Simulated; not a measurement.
# The cost of calculations on C6H9Br

C6H9Br (SMILES C=CC1CC(Br)C1) has 16 atoms, and is taken here as neutral and with spin multiplicity 1. A run at the CCSD(T)/def2-SVP level (161 basis functions) finished in 3.0 min, on 2 threads of an Intel Xeon at 2.5 GHz (Skylake/Cascade Lake). Every run below took under five minutes.

Neighbour distances: C–Br 1.96 Å, C–C 1.34 to 1.56 Å, C–H 1.10 to 1.11 Å. Single points, run with an electronic-structure code. Each run used 2 threads of an Intel Xeon at 2.5 GHz (Skylake/Cascade Lake).

| Method | Basis | Energy (hartree) | Correlation energy (hartree) | Wall time | Notes |
| --- | --- | --- | --- | --- | --- |
| MP2 | def2-TZVPP (360 functions) | −2806.17391 | −1.27617 | 82 s | 15 frozen orbitals |
| CCSD(T) | def2-SVP (161 functions) | −2805.48530 | −1.15579 | 3.0 min | 15 frozen orbitals |

No ratio is drawn from the two times, since the runs differ in settings.

Another geometry was used too. Neighbour distances: C–Br 1.96 Å, C–C 1.32 to 1.55 Å, C–H 1.08 to 1.09 Å. Single point, computed with an electronic-structure code. Settings: def2-SVP (161 functions); no search from other starts. r²SCAN-D4 took 8.7 s on 2 threads of an Intel Xeon at 2.5 GHz (Skylake/Cascade Lake). Result: energy −2807.52647 hartree, HOMO–LUMO gap 5.84 eV.

The CCSD(T)/def2-SVP run was launched with `dft run input.yaml --threads 2 --pin off --max-ram 5220MiB --events-out events.jsonl --progress --plain --runs-dir runs`.

Each time is the wall time of a single run on a host shared with other jobs, which makes it rough. The times of the program are those of a development build of December 2026. Unless noted, its times include a search for a lower state from other starts. Results belong to these settings; their convergence is not shown here.
